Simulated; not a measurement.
# CHBSb: results and run times by method

CHBSb (SMILES [B]1=[CH][Sb]1) has 4 atoms, and is taken here as neutral and with spin multiplicity 2. A run at the CCSD(T)/def2-TZVP level (118 basis functions) took 2.0 min, on 1 thread of an AMD EPYC (Zen 3). Every run below took under five minutes.

Neighbour distances: C–Sb 2.08 Å, B–Sb 2.17 Å, B–C 1.44 Å, C–H 1.09 Å. Single points, computed with an electronic-structure code. Settings: unrestricted; core potential. Each run used 1 thread of an AMD EPYC (Zen 3).

| Method | Basis | Energy (hartree) | Correlation energy (hartree) | Dipole (D) | Wall time | Notes |
| --- | --- | --- | --- | --- | --- | --- |
| PBE0 | def2-TZVPD (139 functions) | −303.62852 | – | 1.96 | 22 s | also forces |
| CCSD(T) | def2-TZVP (118 functions) | −302.89002 | −0.59405 | – | 2.0 min | 6 frozen orbitals |

No ratio is drawn from the two times, since the runs differ in settings. ⟨S²⟩ of the unrestricted determinant reaches 1.07, against 0.75 for a pure spin state.

Another geometry was used too. Neighbour distances: C–Sb 2.13 Å, B–Sb 2.17 Å, B–C 1.41 Å, C–H 1.07 Å. Single point, run with an electronic-structure code. Settings: def2-SVP (59 functions); unrestricted; no search from other starts; core potential. r²SCAN-D4 took 6.3 s on 1 thread of an AMD EPYC (Zen 3). Result: energy −303.68176 hartree.

The CCSD(T)/def2-TZVP run was launched with `dft run input.yaml --threads 1 --pin off --max-ram 2610MiB --events-out events.jsonl --progress --plain --runs-dir runs`.

Times are wall-clock times, each measured once on a shared host, where other jobs can slow it. The times of the program are those of a development build of December 2026. Unless noted, its times include a search for a lower state from other starts. Results belong to these settings; their convergence is not shown here.
